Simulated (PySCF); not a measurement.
# CH3F2OP: results and run times by method

CH3F2OP (SMILES O=C(F)F.P) has 8 atoms, and is taken here as neutral and with spin multiplicity 1. An NMR calculation at the PBE0/pcSseg-2 level (229 basis functions) needed 29 s in PySCF, on 1 thread of an Arm Neoverse V2. Every run below took under a minute.

Neighbour distances: C–F 1.31 Å, C–O 1.17 Å, P–H 1.43 Å. No bond of normal length joins CF2O and PH3, which come within 2.95 Å. TDDFT calculation with polarisability, run with PySCF 2.14.0 (with in-house routines). Settings: def2-SVPD (137 functions); density fitting. CAM-B3LYP (6 singlets and 2 triplets) took 16 s on 1 thread of an Arm Neoverse V2. Result: lowest singlet excitation 7.04 eV, HOMO–LUMO gap 9.79 eV.

The geometry is the same as above. NMR calculation with field gradients, computed with PySCF 2.14.0 (with in-house routines). Settings: pcSseg-2 (229 functions); density fitting. PBE0 took 29 s on 1 thread of an Arm Neoverse V2. Result: mean C shielding 38.2 ppm, mean H shielding 29.23 ppm, HOMO–LUMO gap 7.46 eV.

Each time is the wall time of a single run on a host shared with other jobs, which makes it rough. The results hold for the settings shown, and need not be converged.
